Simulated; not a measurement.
# BGeH3Cl: results and run times by method

BGeH3Cl has 6 atoms, and is taken here with a charge of +1 and with spin multiplicity 1. A run at the CCSD(T)/def2-TZVPP level (163 basis functions) finished in 34 s, on 2 threads of an Arm Neoverse V2. Every run below took under a minute.

Neighbour distances: Ge–Cl 2.07 Å, B–Ge 2.07 Å, Ge–H 1.53 Å, B–H 1.19 Å. Single points, run with an electronic-structure code. Settings: def2-TZVPP (163 functions). Each one ran with 2 threads of an Arm Neoverse V2.
- PBE-D4: 1.7 s; energy −2563.02046 hartree
- r²SCAN-D4: 3.9 s; energy −2563.50746 hartree
- B3LYP-D4: 2.8 s; energy −2563.64383 hartree
- PBE0-D4: 2.4 s; energy −2563.11860 hartree, HOMO–LUMO gap 5.65 eV
- ωB97M-V: 8.0 s; energy −2563.40914 hartree
- CCSD(T) (15 frozen orbitals): 34 s; energy −2561.60904 hartree, correlation energy −0.56271 hartree

With matching settings and hardware, r²SCAN-D4 took about 2.3 times as long as PBE-D4, ωB97M-V about 4.8 times and CCSD(T) about 20 times.

The CCSD(T) run was launched with `dft run in.yaml --threads 2 --pin off --events-out ev --progress --plain --max-ram 4352MiB`.

Each time is the wall time of a single run on a host shared with other jobs, which makes it rough. The program was a development build of December 2026, and later builds may differ in speed. Unless noted, its times include a search for a lower state from other starts. The results hold for the settings shown, and need not be converged.
